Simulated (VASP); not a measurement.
# What PBE and r²SCAN cost for LaAl2

The system is a crystal of composition LaAl2. A run at the r²SCAN level (6 atoms, 8×8×8 k mesh) needed 7.2 min in VASP, with 1 MPI rank on an Intel Xeon Platinum 8488C (Sapphire Rapids). Every run below took under ten minutes.

Cell: 6 atoms, space group Fd-3m, edges of 5.748 Å, angles of 60°, 22.38 Å³ per atom. Single points, run with VASP 6.6.1. Settings: plane waves to 520 eV with PAW (Al, La); no spin polarisation. Each one ran with 1 MPI rank on an Intel Xeon Platinum 8488C (Sapphire Rapids).

| Method | k mesh | Gap (eV) | Pressure (GPa) | Wall time |
| --- | --- | --- | --- | --- |
| PBE | 4×4×4 | none | 0.6 | 4.4 min |
| PBEsol | 5×5×5 | none | −1.8 | 1.7 min |
| r²SCAN | 8×8×8 | none | −0.1 | 7.2 min |

No ratio to PBE is drawn for r²SCAN, since the runs differ in settings. The time of r²SCAN includes a first step with PBE, which took 72 s.

Each step of the r²SCAN run was launched with `mpirun -np 1 vasp_std > vasp.out`.

Each time is the wall time of a single run on a host shared with other jobs, which makes it rough. The results hold for the settings shown, and need not be converged.
